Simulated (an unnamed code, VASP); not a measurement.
# In4SbAs3 at 3 levels of theory: results, times and hardware

The system is a crystal of composition In4SbAs3. A run at the HSE06 level (8 atoms, 2×4×2 k mesh) finished in 3.7 min in the unnamed code, on 4 threads of an Arm Neoverse V1.

Cell: 8 atoms, space group Pm, edges of 7.220, 4.389 and 7.607 Å, angles of 90°, 30.13 Å³ per atom. Single points with forces, stress and bands on a path, run with the unnamed code. Settings: no spin polarisation. Each run used 4 threads of an Arm Neoverse V1.
- PBE (plane waves to 420 eV with PAW; 4×6×4 mesh; also fields on a grid): 45 s; no gap, pressure 1.8 GPa, largest force 0.029 eV/Å
- r²SCAN (plane waves to 500 eV with PAW; 4×6×4 mesh): 48 s; gap 0.14 eV, pressure 0.0 GPa, largest force 0.001 eV/Å
- HSE06 (plane waves to 420 eV with PAW; 2×4×2 mesh; also fields on a grid): 3.7 min; gap 0.04 eV, pressure 0.1 GPa, largest force 0.118 eV/Å

No ratio to PBE is drawn for r²SCAN or HSE06, since the runs differ in settings.

Starting cell: 8 atoms, space group Pm, edges of 7.303, 4.446 and 7.702 Å, angles of 90°, 31.26 Å³ per atom. Relaxation of cell and atoms, computed with VASP 6.6.1. Settings: plane waves to 550 eV with PAW (As, In_d, Sb); a 4×6×4 k mesh; no spin polarisation; r²SCAN with 1 MPI rank on an Intel Xeon (Emerald Rapids). Result: relaxed volume 30.13 Å³/atom, gap 0.14 eV.

The HSE06 run was launched with `dft run input.yaml --threads 4 --pin off --max-ram 6451MiB --backend cpu --events-out ev --progress --plain --runs-dir out`.

Each time is the wall time of a single run on a shared host, where other jobs can slow it. The times of the unnamed code are those of a development build of December 2026. Gaps are read on the k mesh, which can miss the band edges. Results belong to these settings; their convergence is not shown here.
